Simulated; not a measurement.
# The cost of calculations on FeH2S2

FeH2S2 has 5 atoms, and is taken here as neutral and with spin multiplicity 3, which need not be its ground state. A run at the RPA@PBE/def2-TZVP level (131 basis functions) took 8.5 s, on 4 threads of an Arm Neoverse V2, building on an earlier run. Every run below took under a minute.

Neighbour distances: Fe–S 2.17 Å, S–H 1.35 Å. Single points, run with an electronic-structure code. Settings: unrestricted; no search from other starts. Hardware for each run: 4 threads of an Arm Neoverse V2.

| Method | Basis | Energy (hartree) | Correlation energy (hartree) | Wall time | Notes |
| --- | --- | --- | --- | --- | --- |
| BLYP-D4 | def2-TZVP (131 functions) | −2061.43964 | – | 6.5 s | started from an earlier run |
| PBE-D4 | def2-TZVP (131 functions) | −2060.79423 | – | 7.0 s | started from an earlier run |
| B97M-V | def2-TZVP (131 functions) | −2060.87221 | – | 31 s | started from an earlier run |
| r²SCAN-D4 | def2-TZVP (131 functions) | −2061.29155 | – | 27 s | started from an earlier run |
| HF | STO-3G (38 functions) | −2036.43132 | – | 0.45 s |  |
| B3LYP-D4 | def2-TZVP (131 functions) | −2061.43237 | – | 12 s | started from an earlier run |
| PBE0-D4 | def2-TZVP (131 functions) | −2060.85268 | – | 13 s | started from an earlier run |
| PBE-QIDH | def2-TZVP (131 functions) | −2060.48480 | – | 20 s | 15 frozen orbitals; started from an earlier run |
| MP2 | def2-TZVP (131 functions) | −2059.46192 | −0.77367 | 15 s | 15 frozen orbitals; started from an earlier run |
| RPA@PBE | def2-TZVP (131 functions) | −2059.88077 | −1.35412 | 8.5 s | 15 frozen orbitals; started from an earlier run |

No ratio to PBE-D4/def2-TZVP is drawn for the higher levels, because of a start from an earlier run. ⟨S²⟩ of the unrestricted determinant reaches 4.03, against 2.00 for a pure spin state.

The RPA@PBE/def2-TZVP run was launched with `dft run in.yaml --threads 4 --pin off --events-out ev --progress --plain --max-ram 3916MiB`.

Times are wall-clock times, each measured once on a host shared with other jobs, which makes it rough. The times of the program are those of a development build of December 2026. Results belong to these settings; their convergence is not shown here.
